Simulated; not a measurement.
# How long does CCSD(T) take for C2H5FO2?

C2H5FO2 has 10 atoms, and is taken here as neutral and with spin multiplicity 1. A run at the CCSD(T)/def2-TZVPP level (225 basis functions) took 2.1 min, on 4 threads of an Arm Neoverse V1.

Neighbour distances: C–O 1.27 Å, C–C 1.48 Å, O–H 1.12 Å, C–H 1.09 Å. No bond of normal length joins C2H5O2 and F, which come within 1.25 Å. The geometry comes from a search for a transition state. Single points, computed with an electronic-structure code. Hardware for each run: 4 threads of an Arm Neoverse V1.

| Method | Basis | Energy (hartree) | Correlation energy (hartree) | HOMO–LUMO gap (eV) | Wall time | Notes |
| --- | --- | --- | --- | --- | --- | --- |
| LDA | def2-TZVPP (225 functions) | −327.26500 | – | – | 0.90 s |  |
| PBE-D4 | def2-TZVPP (225 functions) | −329.34340 | – | – | 1.4 s |  |
| B97M-V | def2-TZVPP (225 functions) | −329.59870 | – | – | 6.0 s |  |
| r²SCAN-D4 | def2-TZVPP (225 functions) | −329.53045 | – | – | 2.9 s |  |
| HF | STO-3G (30 functions) | −323.36886 | – | – | 0.10 s |  |
| B3LYP-D4 | def2-TZVPP (225 functions) | −329.69965 | – | – | 1.9 s |  |
| PBE0-D4 | def2-TZVPP (225 functions) | −329.34226 | – | 8.82 | 2.0 s |  |
| ωB97M-V | def2-TZVPP (225 functions) | −329.57563 | – | – | 6.0 s |  |
| B2PLYP | def2-TZVPP (225 functions) | −329.46475 | – | – | 4.0 s | 5 frozen orbitals |
| MP2 | def2-QZVPP (435 functions) | −329.15232 | −1.17544 | – | 20 s | 5 frozen orbitals |
| RPA@PBE | def2-TZVPP (225 functions) | −329.57645 | −1.68022 | – | 4.1 s | 5 frozen orbitals |
| CCSD(T) | def2-TZVPP (225 functions) | −329.10864 | −1.14637 | – | 2.1 min | 5 frozen orbitals |

On like hardware and at like settings, B2PLYP/def2-TZVPP took about 2.9 times as long as PBE-D4/def2-TZVPP, RPA@PBE/def2-TZVPP about 2.9 times and CCSD(T)/def2-TZVPP about 92 times. No ratio to PBE-D4/def2-TZVPP is drawn for MP2/def2-QZVPP, since the runs differ in settings.

The CCSD(T)/def2-TZVPP run was launched with `dft run in.yaml --threads 4 --pin off --events-out ev --progress --plain --max-ram 9574MiB`.

Each time is the wall time of a single run on a shared host, where other jobs can slow it. The program was a development build of December 2026, and later builds may differ in speed. Unless noted, its times include a search for a lower state from other starts. The results hold for the settings shown, and need not be converged.
